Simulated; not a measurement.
# Timings for CH2GaS: PBE and B3LYP

CH2GaS has 5 atoms, and is taken here as neutral and with spin multiplicity 2. A geometry optimisation at the B3LYP-D4/def2-SVP level (74 basis functions) took 65 s, on 1 thread of an Arm Neoverse V1.

Neighbour distances at the start include: Ga–S 2.78 Å, Ga–C 2.14 Å, C–S 1.63 Å, Ga–H 1.79 Å. Geometry optimisations, run with an electronic-structure code. Settings: def2-SVP (74 functions); unrestricted.

| Method | Energy (hartree) | Dipole (D) | Wall time | Hardware |
| --- | --- | --- | --- | --- |
| PBE-D4 | −2361.37322 | 2.31 | 25 s | 2 threads, AMD EPYC 7B13 (Zen 3) |
| B3LYP-D4 | −2361.94839 | 1.68 | 65 s | 1 thread, Arm Neoverse V1 |

No cost ratio is given, since the runs differ in hardware.

The B3LYP-D4 run was launched with `dft run input.yaml --threads 1 --pin off --max-ram 2048MiB --backend cpu --events-out ev --progress --plain --runs-dir out`.

Times are wall-clock times, each measured once on a shared host, where other jobs can slow it. The times of the program are those of a development build of December 2026. Unless noted, its times include a search for a lower state from other starts. Results belong to these settings; their convergence is not shown here.
